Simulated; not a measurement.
# Li2AlNH2: results and run times by method

Li2AlNH2 has 6 atoms, and is taken here as neutral and with spin multiplicity 1. A run at the CCSD(T)/def2-TZVPP level (139 basis functions) needed 10 s, on 2 threads of an Arm Neoverse V1. Every run below took under a minute.

Neighbour distances: Al–N 1.80 Å, Li–Al 2.72 Å, N–H 1.01 Å. Single points, run with an electronic-structure code. Settings: def2-TZVPP (139 functions). Each one ran with 2 threads of an Arm Neoverse V1.
- PBE-D4: 1.5 s; energy −313.20638 hartree
- r²SCAN-D4: 3.4 s; energy −313.37838 hartree
- B3LYP-D4: 1.6 s; energy −313.49507 hartree
- PBE0-D4: 1.9 s; energy −313.23624 hartree, HOMO–LUMO gap 2.05 eV
- ωB97M-V: 6.5 s; energy −313.39174 hartree
- CCSD(T) (6 frozen orbitals): 10 s; energy −312.87378 hartree, correlation energy −0.41935 hartree

At the same numerical settings on the same kind of machine, r²SCAN-D4 took about 2.3 times as long as PBE-D4, ωB97M-V about 4.3 times and CCSD(T) about 6.7 times.

The CCSD(T) run was launched with `dft run in.yaml --threads 2 --pin off --events-out ev --progress --plain --max-ram 4352MiB`.

Times are wall-clock times, each measured once on a host shared with other jobs, which makes it rough. The times of the program are those of a development build of December 2026. Unless noted, its times include a search for a lower state from other starts. The results hold for the settings shown, and need not be converged.
